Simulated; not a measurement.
# How long does r²SCAN take for CH2NaPSn?

CH2NaPSn has 6 atoms, and is taken here as neutral and with spin multiplicity 1. A run at the r²SCAN-D4/def2-SVP level (83 basis functions) took 1.8 s, on 2 threads of an Arm Neoverse V2. Every run below took under ten seconds.

Neighbour distances include: Sn–P 2.82 Å, Na–Sn 3.22 Å, Sn–C 2.30 Å, Na–P 3.14 Å. Single points, run with an electronic-structure code. Each one ran with 2 threads of an Arm Neoverse V2.

| Method | Basis | Energy (hartree) | Wall time | Notes |
| --- | --- | --- | --- | --- |
| r²SCAN-D4 | def2-SVP (83 functions) | −756.95373 | 1.8 s | no search from other starts; core potential |
| HF | STO-3G (52 functions) | −6498.41023 | 0.42 s |  |

No ratio is drawn from the two times, since the runs differ in settings.

The r²SCAN-D4/def2-SVP run was launched with `dft run input.yaml --threads 2 --pin off --max-ram 4350MiB --events-out events.jsonl --progress --plain --runs-dir runs`.

Times are wall-clock times, each measured once on a shared host, where other jobs can slow it. The program was a development build of December 2026, and later builds may differ in speed. Unless noted, its times include a search for a lower state from other starts. Results belong to these settings; their convergence is not shown here.
